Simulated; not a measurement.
What PBE and CCSD(T) cost for CH2BN

CH2BN has 5 atoms, and is taken here as neutral and with spin multiplicity 1. A run at the CCSD(T)/def2-TZVPP level (121 basis functions) needed 4.8 s, on 2 threads of an Arm Neoverse V2.

Neighbour distances: C–N 1.24 Å, B–C 1.38 Å, N–H 1.03 Å, B–H 1.17 Å. Single points, computed with an electronic-structure code. Settings: def2-TZVPP (121 functions). Hardware for each run: 2 threads of an Arm Neoverse V2.

Method     Energy (hartree)  Correlation energy (hartree)  HOMO–LUMO gap (eV)  Wall time  Notes
PBE-D4     −118.67796        –                             –                   0.65 s
r²SCAN-D4  −118.75722        –                             –                   1.4 s
B3LYP-D4   −118.84453        –                             –                   0.75 s
PBE0-D4    −118.68011        –                             2.61                0.70 s
ωB97M-V    −118.78441        –                             –                   3.4 s
CCSD(T)    −118.56677        −0.47916                      –                   4.8 s      3 frozen orbitals

With matching settings and hardware, ωB97M-V took about 2.4 times as long as r²SCAN-D4, and CCSD(T) about 3.4 times. No ratio to r²SCAN-D4 is drawn for B3LYP-D4 or PBE0-D4, because of a very short run.

The CCSD(T) run was launched with:
    dft run in.yaml --threads 2 --pin off --events-out ev --progress --plain --max-ram 4352MiB

Each time is the wall time of a single run on a host shared with other jobs, which makes it rough. The program was a development build of December 2026, and later builds may differ in speed. Unless noted, its times include a search for a lower state from other starts. Results belong to these settings; their convergence is not shown here.
